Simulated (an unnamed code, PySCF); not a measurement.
# Timings for CH7ClOSi2: LDA, CCSD(T) and more

CH7ClOSi2 (SMILES [SiH3]O[SiH2]CCl) has 12 atoms, and is taken here as neutral and with spin multiplicity 1. A run at the CCSD(T)/def2-TZVPP level (286 basis functions) needed 4.4 min in the unnamed code, on 4 threads of an Arm Neoverse V1.

Neighbour distances include: C–Cl 1.79 Å, Si–O 1.63 to 1.64 Å, Si–C 1.88 Å, Si–H 1.48 to 1.49 Å. Single points, run with the unnamed code. Hardware for each run: 4 threads of an Arm Neoverse V1.

| Method | Basis | Energy (hartree) | Correlation energy (hartree) | HOMO–LUMO gap (eV) | Dipole (D) | Wall time | Notes |
| --- | --- | --- | --- | --- | --- | --- | --- |
| LDA | def2-TZVPP (286 functions) | −1152.13116 | – | 5.57 | – | 1.8 s |  |
| BLYP-D4 | def2-TZVPP (286 functions) | −1156.86230 | – | 5.75 | – | 2.8 s |  |
| B97M-V | def2-TZVPP (286 functions) | −1156.60436 | – | 6.37 | – | 12 s |  |
| r²SCAN-D4 | def2-TZVPP (286 functions) | −1156.74946 | – | 6.37 | 1.41 | 7.0 s | also forces |
| HSE06-D4 | def2-TZVPP (286 functions) | −1156.34326 | – | 7.22 | – | 5.5 s |  |
| PBE0-D4 | def2-TZVPP (286 functions) | −1156.37110 | – | 8.00 | – | 4.6 s |  |
| ωB97X-V | def2-TZVPP (286 functions) | −1156.70086 | – | 12.45 | – | 11 s |  |
| B2PLYP | def2-TZVPP (286 functions) | −1156.43562 | – | – | – | 8.0 s | 17 frozen orbitals |
| MP2 | def2-QZVPP (534 functions) | −1155.30739 | −0.91409 | – | – | 32 s | 17 frozen orbitals |
| RPA@PBE | def2-TZVPP (286 functions) | −1155.73780 | −1.45117 | – | – | 7.5 s | 17 frozen orbitals |
| CCSD(T) | def2-TZVPP (286 functions) | −1155.29754 | −0.94171 | – | – | 4.4 min | 17 frozen orbitals |

With matching settings and hardware, B2PLYP/def2-TZVPP took about 4.5 times as long as LDA/def2-TZVPP, RPA@PBE/def2-TZVPP about 4.2 times and CCSD(T)/def2-TZVPP about 150 times. No ratio to LDA/def2-TZVPP is drawn for r²SCAN-D4/def2-TZVPP or MP2/def2-QZVPP, since the runs differ in settings.

Another geometry was used too. Neighbour distances include: C–Cl 1.78 Å, Si–O 1.61 to 1.63 Å, Si–C 1.91 Å, Si–H 1.46 Å. NMR calculations, computed with PySCF 2.14.0 (with in-house routines). Settings: density fitting. Each one ran with 1 thread of an Arm Neoverse V1.

| Method | Basis | Mean C shielding (ppm) | Mean H shielding (ppm) | HOMO–LUMO gap (eV) | Notes |
| --- | --- | --- | --- | --- | --- |
| KT3 | 6-31G* (96 functions) | 165.1 | 27.99 | 5.73 |  |
| PBE0 | pcSseg-1 (141 functions) | 156.2 | 27.23 | 7.87 | also field gradients |

The CCSD(T)/def2-TZVPP run was launched with `dft run in.yaml --threads 4 --pin off --events-out ev --progress --plain --max-ram 10444MiB`.

Each time is the wall time of a single run on a shared host, where other jobs can slow it. The times of the unnamed code are those of a development build of December 2026. Unless noted, its times include a search for a lower state from other starts. The results hold for the settings shown, and need not be converged.
